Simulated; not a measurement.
# LiSi128: results and run times by method

The system is a supercell of composition LiSi128. A run at the r²SCAN level (129 atoms, 1×1×1 shifted k mesh) finished in 15 s, on one NVIDIA GB200 GPU and 8 threads of an Arm Neoverse V2. Every run below took under a minute.

Cell: 129 atoms, edges of 15.366 Å, angles of 60°, 19.89 Å³ per atom. Single point with forces, populations and analysis of states, computed with an electronic-structure code. Settings: plane waves to 500 eV with PAW; a 1×1×1 shifted k mesh; spin-polarised; symmetry off. r²SCAN took 15 s on one NVIDIA GB200 GPU and 8 threads of an Arm Neoverse V2. Result: no gap, largest force 0.053 eV/Å, net moment 0.18 μB.

Starting cell: 129 atoms, edges of 15.366 Å, angles of 60°, 19.89 Å³ per atom. Its atoms' positions may differ from those above. Relaxation of the atoms, run with an electronic-structure code. Further output: populations. Settings: plane waves to 420 eV with PAW; a 1×1×1 shifted k mesh; spin-polarised; symmetry off. PBEsol took 6.8 s on one NVIDIA GB200 GPU and 8 threads of an Arm Neoverse V2. Result: no gap.

The r²SCAN run was launched with `dft run in.yaml --threads 8 --pin off --max-ram 118750MiB --runs-dir r --events-out ev --progress --plain --backend cuda --devices 0, --max-vram 170GiB`.

Each time is the wall time of a single run on a shared host, where other jobs can slow it. Other jobs may have used the GPU too. The times of the program are those of a development build of December 2026. With spin, its times can include a search for a lower state. The 1×1×1 mesh is coarse, and a denser one would cost more. Some runs may not have reached the lowest state. Results belong to these settings; their convergence is not shown here.
